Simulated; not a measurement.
# The cost of calculations on GeH2F

GeH2F has 4 atoms, and is taken here with a charge of +1 and with spin multiplicity 3, which need not be its ground state. A run at the CCSDT(Q)/cc-pVDZ level (51 basis functions) needed 36 s, on 1 thread of an Arm Neoverse V2. Every run below took under a minute.

Neighbour distances: Ge–F 1.75 Å, Ge–H 1.55 Å. Single points, run with an electronic-structure code. Settings: cc-pVDZ (51 functions); unrestricted. Each run used 1 thread of an Arm Neoverse V2.

| Method | Energy (hartree) | Correlation energy (hartree) | Wall time | Notes |
| --- | --- | --- | --- | --- |
| PBE | −2177.15096 | – | 3.1 s |  |
| revPBE | −2177.37343 | – | 3.1 s |  |
| r²SCAN | −2177.50700 | – | 7.0 s |  |
| HF | −2175.49469 | – | 1.7 s |  |
| B3LYP | −2177.60082 | – | 1.8 s |  |
| PBE0 | −2177.19337 | – | 1.7 s |  |
| ωB97M-V | −2177.39887 | – | 7.5 s |  |
| B2PLYP | −2177.06086 | – | 3.7 s | 15 frozen orbitals |
| MP2 | −2175.77127 | −0.27657 | 7.0 s | 10 frozen orbitals; also forces |
| RPA@PBE | −2175.90885 | −0.46183 | 4.5 s | 15 frozen orbitals |
| CCSD | −2175.77303 | −0.27834 | 11 s | 15 frozen orbitals |
| CCSD(T) | −2175.78107 | −0.28638 | 12 s | 15 frozen orbitals |
| CCSDT | −2175.78248 | −0.28778 | 27 s | 15 frozen orbitals |
| CCSDT(Q) | −2175.78364 | −0.28894 | 36 s | 15 frozen orbitals |

No ratio to PBE is drawn for the higher levels, because of different settings or searches for a lower state. CCSDT(Q) lies 2.57 millihartree below CCSD(T). The T1 diagnostic reaches 0.054, so coupled cluster is less dependable here than usual.

The CCSDT(Q) run was launched with `dft run in.yaml --threads 1 --pin off --events-out ev --progress --plain --max-ram 2393MiB`.

Times are wall-clock times, each measured once on a host shared with other jobs, which makes it rough. The program was a development build of December 2026, and later builds may differ in speed. Unless noted, its times include a search for a lower state from other starts. Results belong to these settings; their convergence is not shown here.
